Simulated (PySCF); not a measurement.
# Timings for C2H5ClO2S: PBE, B3LYP and more

C2H5ClO2S (SMILES CCS(=O)(=O)Cl) has 11 atoms, and is taken here as neutral and with spin multiplicity 1. An NMR calculation at the B3LYP/pcSseg-2 level (300 basis functions) took 37 s in PySCF, on 1 thread of an Arm Neoverse V1. Every run below took under a minute.

Neighbour distances include: S–Cl 2.11 Å, S–O 1.45 Å, C–S 1.79 Å, C–C 1.51 Å. NMR calculations, run with PySCF 2.14.0 (with in-house routines). Settings: pcSseg-2 (300 functions); density fitting. Hardware for each run: 1 thread of an Arm Neoverse V1.

| Method | Mean C shielding (ppm) | Mean H shielding (ppm) | HOMO–LUMO gap (eV) | Wall time |
| --- | --- | --- | --- | --- |
| LDA | 139.3 | 28.53 | 4.81 | 48 s |
| PBE | 139.4 | 28.96 | 4.87 | 56 s |
| B3LYP | 139.6 | 29.18 | 6.77 | 37 s |
| PBE0 | 145.9 | 29.08 | 7.34 | 37 s |
| mPW1PW91 | 145.2 | 29.12 | 7.34 | 37 s |

With matching settings and hardware, PBE0 took about 0.65 times as long as PBE. A ratio under one can come from fewer iterations or a quieter host.

Each time is the wall time of a single run on a shared host, where other jobs can slow it. The results hold for the settings shown, and need not be converged.
